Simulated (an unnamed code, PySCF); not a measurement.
# Timings for C4H5FOSi: B97-D, CCSD(T) and more

C4H5FOSi (SMILES Fc1coc([SiH3])c1) has 12 atoms, and is taken here as neutral and with spin multiplicity 1.

Neighbour distances include: Si–C 1.87 Å, C–F 1.32 Å, C–O 1.35 to 1.36 Å, C–C 1.36 to 1.42 Å. NMR calculations, run with PySCF 2.14.0 (with in-house routines). Settings: pcSseg-1 (151 functions); density fitting. Each run used 1 thread of an Arm Neoverse V2.

| Method | Mean C shielding (ppm) | Mean H shielding (ppm) | HOMO–LUMO gap (eV) | Wall time |
| --- | --- | --- | --- | --- |
| B97-D | 42.2 | 26.01 | 4.46 | 18 s |
| BP86 | 39.0 | 25.76 | 4.44 | 19 s |
| CAM-B3LYP | 35.3 | 25.85 | 8.76 | 17 s |
| LC-ωPBE | 40.6 | 25.82 | 11.16 | 23 s |
| mPW1PW91 | 40.3 | 25.79 | 6.39 | 12 s |

With matching settings and hardware, mPW1PW91 took about 0.70 times as long as B97-D. A ratio under one can come from fewer iterations or a quieter host.

Another geometry was used too. Neighbour distances include: Si–C 1.87 Å, C–F 1.33 Å, C–O 1.35 to 1.37 Å, C–C 1.37 to 1.42 Å. Single points, computed with the unnamed code. Each run used 2 threads of an Arm Neoverse V2.

| Method | Basis | Energy (hartree) | Correlation energy (hartree) | Notes |
| --- | --- | --- | --- | --- |
| MP2 | def2-TZVPP (298 functions) | −618.93722 | −1.22812 | 11 frozen orbitals |
| CCSD(T) | def2-SVP (127 functions) | −618.27968 | −1.05970 | 11 frozen orbitals |

Another geometry was used too. Neighbour distances include: Si–C 1.88 Å, C–F 1.34 Å, C–O 1.34 to 1.35 Å, C–C 1.36 to 1.41 Å. Single point, computed with the unnamed code. Settings: def2-SVP (127 functions); no search from other starts. r²SCAN-D4 result: energy −619.41281 hartree, HOMO–LUMO gap 4.82 eV.

The CCSD(T)/def2-SVP run was launched with `dft run input.yaml --threads 2 --pin off --max-ram 5220MiB --events-out events.jsonl --progress --plain --runs-dir runs`.

Times are wall-clock times, each measured once on a host shared with other jobs, which makes it rough. The unnamed code was a development build of December 2026. The results hold for the settings shown, and need not be converged.
